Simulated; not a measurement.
# What PBE and CCSD(T) cost for Ge4NH14F

Ge4NH14F has 20 atoms, and is taken here as neutral and with spin multiplicity 1. A run at the CCSD(T)/def2-TZVPP level (450 basis functions) needed 30 s, on one NVIDIA H100 GPU and 11 threads of an AMD EPYC 7R13 (Zen 3). Every run below took under a minute.

Neighbour distances include: Ge–Ge 2.43 Å, Ge–N 1.97 Å, Ge–H 1.53 to 1.62 Å, F–H 0.96 Å. No bond of normal length joins Ge3NH10, GeH3 and HF, which come within 1.45 Å. Single points, run with an electronic-structure code.

| Method | Basis | Energy (hartree) | Correlation energy (hartree) | HOMO–LUMO gap (eV) | Wall time | Hardware | Notes |
| --- | --- | --- | --- | --- | --- | --- | --- |
| LDA | def2-TZVPP (450 functions) | −8457.24543 | – | – | 1.8 s | 1 × NVIDIA H100 + 11 threads, AMD EPYC 7R13 (Zen 3) |  |
| PBE-D4 | def2-TZVPP (450 functions) | −8469.64483 | – | – | 1.9 s | 1 × NVIDIA H100 + 11 threads, AMD EPYC 7R13 (Zen 3) |  |
| B97M-V | def2-TZVPP (450 functions) | −8469.47991 | – | – | 2.3 s | 1 × NVIDIA H100 + 11 threads, AMD EPYC 7R13 (Zen 3) |  |
| r²SCAN-D4 | def2-TZVPP (450 functions) | −8470.96790 | – | – | 1.9 s | 1 × NVIDIA H100 + 11 threads, AMD EPYC 7R13 (Zen 3) |  |
| HF | STO-3G (96 functions) | −8366.86027 | – | – | 0.50 s | 11 threads, AMD EPYC 7R13 (Zen 3) |  |
| B3LYP-D4 | def2-TZVPP (450 functions) | −8471.30732 | – | – | 2.1 s | 1 × NVIDIA H100 + 11 threads, AMD EPYC 7R13 (Zen 3) |  |
| PBE0-D4 | def2-TZVPP (450 functions) | −8469.87347 | – | 4.32 | 1.8 s | 1 × NVIDIA H100 + 11 threads, AMD EPYC 7R13 (Zen 3) |  |
| ωB97M-V | def2-TZVPP (450 functions) | −8470.51236 | – | – | 2.5 s | 1 × NVIDIA H100 + 11 threads, AMD EPYC 7R13 (Zen 3) |  |
| B2PLYP | def2-TZVPP (450 functions) | −8469.47919 | – | – | 2.6 s | 1 × NVIDIA H100 + 11 threads, AMD EPYC 7R13 (Zen 3) | 38 frozen orbitals |
| MP2 | def2-QZVPP (890 functions) | −8466.38468 | −2.69185 | – | 7.0 s | 1 × NVIDIA H100 + 11 threads, AMD EPYC 7R13 (Zen 3) | 38 frozen orbitals |
| RPA@PBE | def2-TZVPP (450 functions) | −8465.93506 | −2.55933 | – | 3.3 s | 1 × NVIDIA H100 + 11 threads, AMD EPYC 7R13 (Zen 3) | 38 frozen orbitals |
| CCSD(T) | def2-TZVPP (450 functions) | −8465.22254 | −1.70450 | – | 30 s | 1 × NVIDIA H100 + 11 threads, AMD EPYC 7R13 (Zen 3) | 38 frozen orbitals |

No ratio to PBE-D4/def2-TZVPP is drawn for the higher levels, because of different settings or a GPU on a shared host.

The CCSD(T)/def2-TZVPP run was launched with `dft run in.yaml --threads 11 --pin off --events-out ev --progress --plain --max-ram 120832MiB --backend cuda --devices 0, --max-vram 75GiB`.

Times are wall-clock times, each measured once on a host shared with other jobs, which makes it rough. The program was a development build of December 2026, and later builds may differ in speed. Unless noted, its times include a search for a lower state from other starts. The results hold for the settings shown, and need not be converged.
